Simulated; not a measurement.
# Timings for GaSi3HF: HF and r²SCAN

GaSi3HF (SMILES [F][Ga][Si]#[Si][SiH]) has 6 atoms, and is taken here as neutral and with spin multiplicity 2. A run at the r²SCAN-D4/def2-SVP level (105 basis functions) finished in 9.0 s, on 2 threads of an Arm Neoverse V2. Every run below took under a minute.

Neighbour distances: Ga–Si 2.74 Å, Ga–F 1.89 Å, Si–Si 2.21 to 2.22 Å, Si–H 1.53 Å. Single points, computed with an electronic-structure code. Settings: unrestricted. Hardware for each run: 2 threads of an Arm Neoverse V2.

| Method | Basis | Energy (hartree) | Wall time | Notes |
| --- | --- | --- | --- | --- |
| r²SCAN-D4 | def2-SVP (105 functions) | −2892.95070 | 9.0 s | no search from other starts |
| HF | STO-3G (51 functions) | −2856.19401 | 31 s |  |

No cost ratio is given, since the runs differ in settings. ⟨S²⟩ of the unrestricted determinant reaches 2.75, against 0.75 for a pure spin state.

The r²SCAN-D4/def2-SVP run was launched with `dft run input.yaml --threads 2 --pin off --max-ram 4350MiB --events-out events.jsonl --progress --plain --runs-dir runs`.

Each time is the wall time of a single run on a host shared with other jobs, which makes it rough. The times of the program are those of a development build of December 2026. Unless noted, its times include a search for a lower state from other starts. The results hold for the settings shown, and need not be converged.
